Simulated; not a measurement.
# Timings for C5H3NS: r²SCAN, CCSD(T) and more

C5H3NS (SMILES C#Cc1nccs1) has 10 atoms, and is taken here as neutral and with spin multiplicity 1. A run at the CCSD(T)/def2-SVP level (117 basis functions) took 21 s, on 2 threads of an Arm Neoverse V1. Every run below took under a minute.

Neighbour distances: C–S 1.72 to 1.76 Å, C–N 1.31 to 1.36 Å, C–C 1.22 to 1.41 Å, C–H 1.07 to 1.09 Å. Single points, run with an electronic-structure code. Hardware for each run: 2 threads of an Arm Neoverse V1.
- MP2 (def2-TZVPP, 270 functions; 11 frozen orbitals): 11 s; energy −644.21953 hartree, correlation energy −1.14290 hartree
- CCSD(T) (def2-SVP, 117 functions; 11 frozen orbitals): 21 s; energy −643.66597 hartree, correlation energy −1.00705 hartree

No ratio is drawn from the two times, since the runs differ in settings.

Another geometry was used too. Neighbour distances: C–S 1.72 to 1.77 Å, C–N 1.29 to 1.35 Å, C–C 1.20 to 1.40 Å, C–H 1.05 to 1.07 Å. Single point, run with an electronic-structure code. Settings: def2-SVP (117 functions); no search from other starts. r²SCAN-D4 took 2.8 s on 2 threads of an Arm Neoverse V1. Result: energy −644.72154 hartree, HOMO–LUMO gap 3.90 eV.

The CCSD(T)/def2-SVP run was launched with `dft run input.yaml --threads 2 --pin off --max-ram 5220MiB --events-out events.jsonl --progress --plain --runs-dir runs`.

Times are wall-clock times, each measured once on a host shared with other jobs, which makes it rough. The program was a development build of December 2026, and later builds may differ in speed. Unless noted, its times include a search for a lower state from other starts. The results hold for the settings shown, and need not be converged.
